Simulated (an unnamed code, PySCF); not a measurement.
# Timings for C8H8: CCSD(T) and more

C8H8 (SMILES Cc1cccc2c1C2) has 16 atoms, and is taken here as neutral and with spin multiplicity 1. A run at the CCSD(T)/def2-SVP level (152 basis functions) took 32 s in the unnamed code, on 4 threads of an Arm Neoverse V2.

Neighbour distances: C–C 1.35 to 1.50 Å, C–H 1.08 to 1.09 Å. NMR calculations with field gradients, run with PySCF 2.14.0 (with in-house routines). Settings: density fitting. Hardware for each run: 1 thread of an Intel Xeon Platinum 8488C (Sapphire Rapids).
- HCTH407 (pcSseg-1, 176 functions; continuum solvent, chloroform; also a triplet excitation): mean C shielding 85.6 ppm, mean H shielding 27.12 ppm, HOMO–LUMO gap 4.73 eV
- LC-ωPBE (IGLO-II, 224 functions): mean C shielding 87.1 ppm, mean H shielding 27.68 ppm, HOMO–LUMO gap 11.14 eV
- PBE0 (pcSseg-1, 176 functions): mean C shielding 84.2 ppm, mean H shielding 27.18 ppm, HOMO–LUMO gap 6.57 eV

No ratio to HCTH407/pcSseg-1 is drawn for LC-ωPBE/IGLO-II or PBE0/pcSseg-1, since the runs differ in settings.

Another geometry was used too. Neighbour distances: C–C 1.35 to 1.50 Å, C–H 1.09 to 1.10 Å. Single points, run with the unnamed code. Hardware for each run: 4 threads of an Arm Neoverse V2.
- MP2 (def2-TZVPP, 360 functions; 8 frozen orbitals): 9.6 s; energy −308.89075 hartree, correlation energy −1.28331 hartree
- CCSD(T) (def2-SVP, 152 functions; 8 frozen orbitals): 32 s; energy −308.43710 hartree, correlation energy −1.15961 hartree

No ratio is drawn from the two times, since the runs differ in settings.

Neighbour distances: C–C 1.35 to 1.50 Å, C–H 1.08 to 1.09 Å. Single point, computed with the unnamed code. Settings: def2-SVP (152 functions); no search from other starts. r²SCAN-D4 took 1.7 s on 4 threads of an Arm Neoverse V2. Result: energy −309.16537 hartree.

The CCSD(T)/def2-SVP run was launched with `dft run input.yaml --threads 4 --pin off --max-ram 7830MiB --events-out events.jsonl --progress --plain --runs-dir runs`.

Each time is the wall time of a single run on a shared host, where other jobs can slow it. The unnamed code was a development build of December 2026, and later builds may differ in speed. Unless noted, its times include a search for a lower state from other starts. The results hold for the settings shown, and need not be converged.
